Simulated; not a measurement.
# What PBE and PBE0 cost for Ta2Si

Ta2Si has 3 atoms, and is taken here with a charge of +1 and with spin multiplicity 2. A run at the PBE0-D4/def2-TZVP level (117 basis functions) needed 28 s, on 4 threads of an Arm Neoverse V1. Every run below took under a minute.

Neighbour distances: Ta–Ta 2.30 Å, Ta–Si 2.45 Å. Single points, run with an electronic-structure code. Settings: def2-TZVP (117 functions); unrestricted; core potential. Each one ran with 4 threads of an Arm Neoverse V1.
- PBE-D4 (no search from other starts; started from an earlier run): 6.0 s; energy −403.05072 hartree
- r²SCAN-D4 (no search from other starts; started from an earlier run): 15 s; energy −403.13287 hartree
- PBE0-D4: 28 s; energy −402.95948 hartree

No ratio to PBE-D4 is drawn for r²SCAN-D4 or PBE0-D4, because of different settings or a start from an earlier run. ⟨S²⟩ of the unrestricted determinant reaches 1.62, against 0.75 for a pure spin state.

The PBE0-D4 run was launched with `dft run in.yaml --threads 4 --pin off --events-out ev --progress --plain --max-ram 3916MiB`.

Each time is the wall time of a single run on a shared host, where other jobs can slow it. The program was a development build of December 2026, and later builds may differ in speed. Unless noted, its times include a search for a lower state from other starts. The results hold for the settings shown, and need not be converged.
